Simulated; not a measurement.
Timings for C2H5GaSi: r²SCAN and PBE0

C2H5GaSi has 9 atoms, and is taken here as neutral and with spin multiplicity 3, which need not be its ground state. A run at the PBE0/def2-TZVPD level (216 basis functions) finished in 35 s, on 2 threads of an Arm Neoverse V2.

Neighbour distances: Ga–C 2.01 Å, Si–C 1.71 to 1.87 Å, Si–H 1.49 Å, C–H 1.10 Å. Single point, run with an electronic-structure code. Settings: def2-TZVPD (216 functions); unrestricted. PBE0 took 35 s on 2 threads of an Arm Neoverse V2. Result: energy −2292.99739 hartree.

Another geometry was used too. Neighbour distances: Ga–C 2.09 Å, Si–C 1.77 to 1.90 Å, Si–H 1.47 Å, C–H 1.09 to 1.10 Å. Single point, run with an electronic-structure code. Settings: def2-SVP (103 functions); unrestricted; no search from other starts. r²SCAN-D4 took 4.5 s on 2 threads of an Arm Neoverse V2. Result: energy −2292.94623 hartree.

The PBE0/def2-TZVPD run was launched with:
    dft run input.yaml --threads 2 --pin off --max-ram 4350MiB --events-out events.jsonl --progress --plain --runs-dir runs

Each time is the wall time of a single run on a shared host, where other jobs can slow it. The times of the program are those of a development build of December 2026. Unless noted, its times include a search for a lower state from other starts. Results belong to these settings; their convergence is not shown here.
